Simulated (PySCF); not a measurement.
# The cost of calculations on CH9NSi3

CH9NSi3 has 14 atoms, and is taken here as neutral and with spin multiplicity 1. An NMR calculation at the PBE0/pcSseg-1 level (151 basis functions) needed 72 s in PySCF, on 1 thread of an Intel Xeon at 2.5 GHz.

Neighbour distances include: Si–Si 2.77 Å, Si–N 1.74 to 1.75 Å, Si–C 1.92 Å, Si–H 1.46 to 1.47 Å. NMR calculations with field gradients, computed with PySCF 2.14.0 (with in-house routines). Settings: pcSseg-1 (151 functions); density fitting. Each one ran with 1 thread of an Intel Xeon at 2.5 GHz.

| Method | Mean C shielding (ppm) | Mean H shielding (ppm) | HOMO–LUMO gap (eV) | Wall time | Notes |
| --- | --- | --- | --- | --- | --- |
| BHandHLYP | 160.7 | 28.36 | 6.30 | 65 s |  |
| PBE0 | 159.4 | 27.95 | 4.41 | 72 s | also a triplet excitation |

No ratio is drawn from the two times, since the runs differ in settings.

Times are wall-clock times, each measured once on a shared host, where other jobs can slow it. The results hold for the settings shown, and need not be converged.
